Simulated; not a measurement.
# What PBE and CCSD(T) cost for LiAlHCl

LiAlHCl (SMILES [Li][AlH][Cl]) has 4 atoms, and is taken here as neutral and with spin multiplicity 1. A run at the CCSD(T)/def2-TZVPP level (117 basis functions) needed 1.7 s, on 2 threads of an Arm Neoverse V2. Every run below took under ten seconds.

Neighbour distances: Al–Cl 2.16 Å, Li–Al 2.62 Å, Al–H 1.61 Å. Single points, computed with an electronic-structure code. Settings: def2-TZVPP (117 functions). Hardware for each run: 2 threads of an Arm Neoverse V2.

| Method | Energy (hartree) | Correlation energy (hartree) | HOMO–LUMO gap (eV) | Wall time | Notes |
| --- | --- | --- | --- | --- | --- |
| PBE-D4 | −710.46915 | – | – | 0.85 s |  |
| r²SCAN-D4 | −710.75369 | – | – | 1.6 s |  |
| B3LYP-D4 | −710.86955 | – | – | 0.95 s |  |
| PBE0-D4 | −710.53449 | – | 3.75 | 0.95 s |  |
| ωB97M-V | −710.76884 | – | – | 3.5 s |  |
| CCSD(T) | −709.87641 | −0.35132 | – | 1.7 s | 10 frozen orbitals |

At the same numerical settings on the same kind of machine, ωB97M-V took about 2.1 times as long as r²SCAN-D4, and CCSD(T) about as long. No ratio to r²SCAN-D4 is drawn for B3LYP-D4 or PBE0-D4, because of a very short run.

The CCSD(T) run was launched with `dft run in.yaml --threads 2 --pin off --events-out ev --progress --plain --max-ram 4352MiB`.

Times are wall-clock times, each measured once on a shared host, where other jobs can slow it. The program was a development build of December 2026, and later builds may differ in speed. Unless noted, its times include a search for a lower state from other starts. Results belong to these settings; their convergence is not shown here.
